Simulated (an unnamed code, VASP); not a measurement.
# The cost of calculations on LuAlP2

The system is a crystal of composition LuAlP2. A run at the HSE06 level (4 atoms, 4×4×4 k mesh) finished in 17 s in the unnamed code, on 4 threads of an Intel Xeon 6975P-C (Granite Rapids).

Cell: 4 atoms, space group R-3m, edges of 6.461 Å, angles of 33.8°, 18.56 Å³ per atom. Single points with forces and stress, run with the unnamed code. Settings: no spin polarisation.
- PBE (plane waves to 420 eV with PAW; 6×6×6 mesh; also fields on a grid): 1.1 s on 4 threads of an Intel Xeon 6975P-C (Granite Rapids); no gap, pressure 0.9 GPa, largest force 0.061 eV/Å
- r²SCAN (plane waves to 500 eV with PAW; 8×8×8 mesh; also bands on a path): 11 s on 2 threads of an Arm Neoverse V1; no gap, pressure 0.0 GPa, largest force 0.000 eV/Å
- HSE06 (plane waves to 420 eV with PAW; 4×4×4 mesh): 17 s on 4 threads of an Intel Xeon 6975P-C (Granite Rapids); no gap, pressure 0.1 GPa, largest force 0.207 eV/Å

No ratio to PBE is drawn for r²SCAN or HSE06, since the runs differ in hardware or settings.

Starting cell: 4 atoms, space group R-3m, edges of 6.483 Å, angles of 33.8°, 18.74 Å³ per atom. Relaxation of cell and atoms, computed with VASP 6.6.1. Settings: plane waves to 660 eV with PAW (Al, Lu, P); an 8×8×8 k mesh; no spin polarisation. r²SCAN result: relaxed volume 18.58 Å³/atom, no gap.

The HSE06 run was launched with `dft run input.yaml --threads 4 --pin off --max-ram 3686MiB --backend cpu --events-out ev --progress --plain --runs-dir out`.

Times are wall-clock times, each measured once on a host shared with other jobs, which makes it rough. The times of the unnamed code are those of a development build of December 2026. The 4×4×4 mesh is coarse, and a denser one would cost more. Results belong to these settings; their convergence is not shown here.
